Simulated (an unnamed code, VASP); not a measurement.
# What PBE and HSE06 cost for ZnGa30O48

The system is a supercell of composition ZnGa30O48 with a charge of −4 per cell. A run at the HSE06 level (79 atoms, 1×1×1 k mesh) took 89 s in the unnamed code, on 8 threads of an Intel Xeon Platinum 8559C (Emerald Rapids). Every run below took under ten minutes.

Cell: 79 atoms, edges of 10.798 Å, angles of 55.9°, 10.19 Å³ per atom. Single points with forces, run with the unnamed code. Settings: no spin polarisation. Each one ran with 8 threads of an Intel Xeon Platinum 8559C (Emerald Rapids).
- PBE (plane waves to 420 eV with PAW (an earlier set); 1×1×1 shifted mesh): 13 s; gap 2.25 eV, largest force 0.029 eV/Å
- r²SCAN (plane waves to 500 eV with PAW (an earlier set); 1×1×1 mesh): 12 s; gap 2.42 eV, largest force 0.385 eV/Å
- HSE06 (plane waves to 420 eV with PAW (an earlier set); 1×1×1 mesh): 89 s; gap 3.66 eV, largest force 0.523 eV/Å

No ratio to PBE is drawn for r²SCAN or HSE06, since the runs differ in settings.

The cell is the same as above. Single point with forces and stress, computed with VASP 6.6.1. Settings: plane waves to 580 eV with PAW (Ga_d, O, Zn); a 1×1×1 k mesh; no spin polarisation. r²SCAN result: largest force 0.295 eV/Å.

The HSE06 run was launched with `dft run input.yaml --threads 8 --pin off --max-ram 19783MiB --backend cpu --events-out ev --progress --plain --runs-dir out`.

Times are wall-clock times, each measured once on a shared host, where other jobs can slow it. The times of the unnamed code are those of a development build of December 2026. Gaps lie between the cell's highest filled and lowest empty level on the k mesh. The 1×1×1 mesh is coarse, and a denser one would cost more. The results hold for the settings shown, and need not be converged.
